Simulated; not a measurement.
# B3S3F3: results and run times by method

B3S3F3 has 9 atoms, and is taken here with a charge of +1 and with spin multiplicity 2. A run at the CCSD(T)/def2-SVP level (138 basis functions) finished in 1.9 min, on 4 threads of an Arm Neoverse V1, building on an earlier run.

Neighbour distances: B–S 1.82 Å, B–F 1.34 Å. Single points, computed with an electronic-structure code. Settings: unrestricted; no search from other starts. Each one ran with 4 threads of an Arm Neoverse V1.
- PBE-D4 (def2-TZVP, 297 functions; started from an earlier run): 8.0 s; energy −1567.93757 hartree
- PBE0-D4 (def2-TZVP, 297 functions): 76 s; energy −1568.02521 hartree
- CCSD(T) (def2-SVP, 138 functions; 21 frozen orbitals; started from an earlier run): 1.9 min; energy −1565.49603 hartree, correlation energy −1.23110 hartree

No ratio to PBE-D4/def2-TZVP is drawn for PBE0-D4/def2-TZVP or CCSD(T)/def2-SVP, since the runs differ in settings.

The CCSD(T)/def2-SVP run was launched with `dft run in.yaml --threads 4 --pin off --events-out ev --progress --plain --max-ram 4787MiB`.

Each time is the wall time of a single run on a shared host, where other jobs can slow it. The program was a development build of December 2026, and later builds may differ in speed. The results hold for the settings shown, and need not be converged.
